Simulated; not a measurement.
What PBE and RPA@PBE cost for Be4S5

Be4S5 has 9 atoms, and is taken here with a charge of −1 and with spin multiplicity 2. A run at the RPA@PBE/def2-TZVPD level (318 basis functions) needed 22 s, on 4 threads of an AMD EPYC 7B13 (Zen 3), building on an earlier run. Every run below took under a minute.

Neighbour distances: Be–S 1.98 to 2.27 Å, Be–Be 2.28 to 2.29 Å. Single points, run with an electronic-structure code. Settings: unrestricted; no search from other starts. Hardware for each run: 4 threads of an AMD EPYC 7B13 (Zen 3).

Method      Basis                       Energy (hartree)  Correlation energy (hartree)  Wall time  Notes
PBE-D4      def2-TZVPD (318 functions)  −2049.55475       –                             15 s       started from an earlier run; also forces
revPBE-D4   def2-TZVPD (318 functions)  −2050.17612       –                             13 s       started from an earlier run
r²SCAN-D4   def2-TZVPD (318 functions)  −2050.34892       –                             49 s       started from an earlier run
HF          STO-3G (65 functions)       −2024.18453       –                             1.1 s
LC-ωPBE     def2-TZVPD (318 functions)  −2049.84871       –                             31 s       started from an earlier run
PBE0-D4     def2-TZVPD (318 functions)  −2049.73739       –                             35 s       started from an earlier run
r²SCANh-D4  def2-TZVPD (318 functions)  −2050.34147       –                             52 s       started from an earlier run
MP2         def2-TZVPD (318 functions)  −2047.87044       −1.13681                      21 s       25 frozen orbitals; started from an earlier run
RPA@PBE     def2-TZVPD (318 functions)  −2048.56349       −1.92577                      22 s       25 frozen orbitals; started from an earlier run

No ratio to PBE-D4/def2-TZVPD is drawn for the higher levels, since the runs differ in settings.

The RPA@PBE/def2-TZVPD run was launched with:
    dft run in.yaml --threads 4 --pin off --events-out ev --progress --plain --max-ram 4787MiB

Times are wall-clock times, each measured once on a host shared with other jobs, which makes it rough. The times of the program are those of a development build of December 2026. The results hold for the settings shown, and need not be converged.
